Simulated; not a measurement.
# The cost of calculations on CH5ClFInSi

CH5ClFInSi (SMILES F[SiH2][CH2][InH][Cl]) has 10 atoms, and is taken here as neutral and with spin multiplicity 1. A run at the r²SCAN-D4/def2-SVP level (115 basis functions) took 2.5 s, on 2 threads of an Intel Xeon Platinum 8259CL (Cascade Lake). Every run below took under ten seconds.

Neighbour distances include: In–Cl 2.30 Å, In–C 2.25 Å, Si–F 1.64 Å, Si–C 1.88 Å. Single points, computed with an electronic-structure code. Hardware for each run: 2 threads of an Intel Xeon Platinum 8259CL (Cascade Lake).
- r²SCAN-D4 (def2-SVP, 115 functions; no search from other starts; core potential): 2.5 s; energy −1080.48383 hartree, HOMO–LUMO gap 5.04 eV
- HF (STO-3G, 60 functions): 0.95 s; energy −6561.54386 hartree

No ratio is drawn from the two times, since the runs differ in settings.

The r²SCAN-D4/def2-SVP run was launched with `dft run input.yaml --threads 2 --pin off --max-ram 4350MiB --events-out events.jsonl --progress --plain --runs-dir runs`.

Each time is the wall time of a single run on a host shared with other jobs, which makes it rough. The program was a development build of December 2026, and later builds may differ in speed. Unless noted, its times include a search for a lower state from other starts. Results belong to these settings; their convergence is not shown here.
